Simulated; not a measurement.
# Timings for CHCl3Mo: PBE, PBE0 and more

CHCl3Mo has 6 atoms, and is taken here with a charge of −1 and with spin multiplicity 2. A run at the PBE0-D4/def2-TZVPD level (224 basis functions) took 32 s, on 4 threads of an Arm Neoverse V2, building on an earlier run. Every run below took under a minute.

Neighbour distances: Mo–Cl 2.26 Å, Mo–C 1.70 Å, C–H 1.09 Å. Single points, run with an electronic-structure code. Settings: def2-TZVPD (224 functions); unrestricted; no search from other starts; core potential; started from an earlier run. Each run used 4 threads of an Arm Neoverse V2.

| Method | Energy (hartree) | Wall time |
| --- | --- | --- |
| PBE-D4 | −1487.19719 | 23 s |
| r²SCAN-D4 | −1487.69672 | 52 s |
| PBE0-D4 | −1487.25570 | 32 s |

No ratio to PBE-D4 is drawn for r²SCAN-D4 or PBE0-D4, because of a start from an earlier run. The highest filled level lies above zero in at least one run, where the extra charge is then held only by the finite basis.

The PBE0-D4 run was launched with `dft run in.yaml --threads 4 --pin off --events-out ev --progress --plain --max-ram 3916MiB`.

Times are wall-clock times, each measured once on a host shared with other jobs, which makes it rough. The program was a development build of December 2026, and later builds may differ in speed. The results hold for the settings shown, and need not be converged.
